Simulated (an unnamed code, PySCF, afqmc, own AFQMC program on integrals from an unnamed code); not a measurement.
# The cost of calculations on NH2O

NH2O has 4 atoms, and is taken here as neutral and with spin multiplicity 2. A run at the CCSD(T)/def2-QZVPP level (174 basis functions) finished in 18 s in the unnamed code, on 4 threads of an Intel Xeon Platinum 8259CL (Cascade Lake).

Neighbour distances: N–O 1.35 Å, O–H 0.96 Å, N–H 1.03 Å. The geometry need not be a minimum. Single points, computed with the unnamed code.

| Method | Basis | Energy (hartree) | Correlation energy (hartree) | Wall time | Hardware | Notes |
| --- | --- | --- | --- | --- | --- | --- |
| PBE | cc-pVDZ (38 functions) | −130.93998 | – | 0.36 s | 1 thread, Intel Xeon 6975P-C (Granite Rapids) | unrestricted |
| revPBE | cc-pVDZ (38 functions) | −131.04720 | – | 0.51 s | 1 thread, Intel Xeon 6975P-C (Granite Rapids) | unrestricted |
| r²SCAN | cc-pVDZ (38 functions) | −131.01694 | – | 0.81 s | 1 thread, Intel Xeon 6975P-C (Granite Rapids) | unrestricted |
| HF | cc-pVDZ (38 functions) | −130.39741 | – | 0.15 s | 1 thread, Intel Xeon 6975P-C (Granite Rapids) | unrestricted |
| B3LYP | cc-pVDZ (38 functions) | −131.08167 | – | 0.51 s | 1 thread, Intel Xeon 6975P-C (Granite Rapids) | unrestricted |
| PBE0 | cc-pVDZ (38 functions) | −130.94091 | – | 0.51 s | 1 thread, Intel Xeon 6975P-C (Granite Rapids) | unrestricted |
| ωB97M-V | cc-pVDZ (38 functions) | −131.03456 | – | 1.7 s | 1 thread, Intel Xeon 6975P-C (Granite Rapids) | unrestricted |
| PBE-QIDH | cc-pVDZ (38 functions) | −130.88704 | – | 0.60 s | 1 thread, Intel Xeon 6975P-C (Granite Rapids) | 2 frozen orbitals; unrestricted |
| RPA@PBE | cc-pVDZ (38 functions) | −130.90541 | −0.52905 | 0.48 s | 1 thread, Intel Xeon 6975P-C (Granite Rapids) | 2 frozen orbitals; unrestricted |
| MRCISD+Q(3,3) | cc-pVDZ (38 functions) | −130.75518 | – | 0.57 s | 1 thread, Intel Xeon 6975P-C (Granite Rapids) | frozen core; restricted open-shell |
| CCSD(T) | cc-pVDZ (38 functions) | −130.75837 | −0.36096 | 1.0 s | 1 thread, Intel Xeon 6975P-C (Granite Rapids) | 2 frozen orbitals; unrestricted |
| CCSD(T) | cc-pVTZ (88 functions) | −130.89495 | −0.45588 | 3.3 s | 1 × NVIDIA H100 + 2 threads, AMD EPYC 7R13 (Zen 3) | 2 frozen orbitals; unrestricted; also forces |
| CCSD(T) | def2-QZVPP (174 functions) | −130.93755 | −0.48576 | 18 s | 4 threads, Intel Xeon Platinum 8259CL (Cascade Lake) | 2 frozen orbitals; unrestricted |
| CCSDT(Q) | cc-pVDZ (38 functions) | −130.75993 | −0.36252 | 17 s | 1 thread, Intel Xeon 6975P-C (Granite Rapids) | 2 frozen orbitals; unrestricted |

No ratio to PBE/cc-pVDZ is drawn for the higher levels, because of different hardware or settings or searches for a lower state. CCSDT(Q)/cc-pVDZ lies 1.56 millihartree below CCSD(T)/cc-pVDZ.

Another geometry was used too. Neighbour distances: N–O 1.34 Å, O–H 0.97 Å, N–H 1.03 Å. Single points, run with PySCF 2.14.0 (with in-house routines). Settings: unrestricted.

| Method | Basis | Energy (hartree) | Correlation energy (hartree) | Dipole (D) | Notes |
| --- | --- | --- | --- | --- | --- |
| PBE-D3(BJ) | def2-TZVP (74 functions) | −130.99470 | – | 0.94 | density fitting |
| r²SCAN-D3(BJ) | def2-TZVP (74 functions) | −131.06692 | – | 0.83 | density fitting |
| HF | jun-cc-pV(T+d)Z (106 functions) | −130.44148 | – | 0.38 | density fitting |
| PBE0-D3(BJ) | jun-cc-pV(T+d)Z (106 functions) | −130.99019 | – | 0.78 | density fitting |
| MP2 | jun-cc-pV(T+d)Z (106 functions) | −130.86857 | −0.42705 | – | 2 frozen orbitals |
| CCSD(T) | jun-cc-pV(T+d)Z (106 functions) | −130.90167 | −0.46015 | – | 2 frozen orbitals |

No ratio to PBE-D3(BJ)/def2-TZVP is drawn for the higher levels, since the runs differ in hardware or settings. MP2/jun-cc-pV(T+d)Z gives 93 % of the correlation energy of CCSD(T)/jun-cc-pV(T+d)Z.

Neighbour distances: N–O 1.35 Å, O–H 0.96 Å, N–H 1.03 Å. Single point, run with afqmc (an in-house AFQMC program). Settings: cc-pVDZ (38 functions); unrestricted; 13 correlated electrons; integrals made beforehand. AFQMC/HF (phaseless, with the HF trial state; statistical error 2.69 millihartree) result: energy −130.76166 hartree.

The CCSD(T)/def2-QZVPP run was launched with `dft run in.yaml --threads 4 --pin off --events-out ev --progress --plain --max-ram 9574MiB`.

Times are wall-clock times, each measured once on a shared host, where other jobs can slow it. Other jobs may have used the GPU too. The unnamed code was a development build of December 2026, and later builds may differ in speed. Unless noted, its times include a search for a lower state from other starts. The results hold for the settings shown, and need not be converged.
